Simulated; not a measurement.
# Timings for Cd27Te26: PBE, HSE06 and more

The system is a supercell of composition Cd27Te26 with a charge of +2 per cell. A run at the HSE06 level (53 atoms, 1×1×1 shifted k mesh) finished in 64 s, on one NVIDIA H100 GPU and 2 threads of an AMD EPYC 7R13 (Zen 3).

Cell: 53 atoms, edges of 13.908 Å, angles of 60°, 35.89 Å³ per atom. Single points with forces, computed with an electronic-structure code. Settings: no spin polarisation. Each run used one NVIDIA H100 GPU and 2 threads of an AMD EPYC 7R13 (Zen 3).

| Method | Basis | k mesh | Gap (eV) | Largest force (eV/Å) | Wall time |
| --- | --- | --- | --- | --- | --- |
| PBE | PAW (an earlier set), 420 eV | 2×2×2 shifted | 1.28 | 0.065 | 10 s |
| r²SCAN | PAW (an earlier set), 500 eV | 1×1×1 shifted | 1.66 | 0.074 | 11 s |
| HSE06 | PAW (an earlier set), 420 eV | 1×1×1 shifted | – | 0.060 | 64 s |

No ratio to PBE is drawn for r²SCAN or HSE06, since the runs differ in settings. At one k point in this cell, the results of HSE06 may be off.

Each time is the wall time of a single run on a shared host, where other jobs can slow it. Other jobs may have used the GPU too. The times of the program are those of a development build of December 2026. Gaps lie between the cell's highest filled and lowest empty level on the k mesh. Results belong to these settings; their convergence is not shown here.
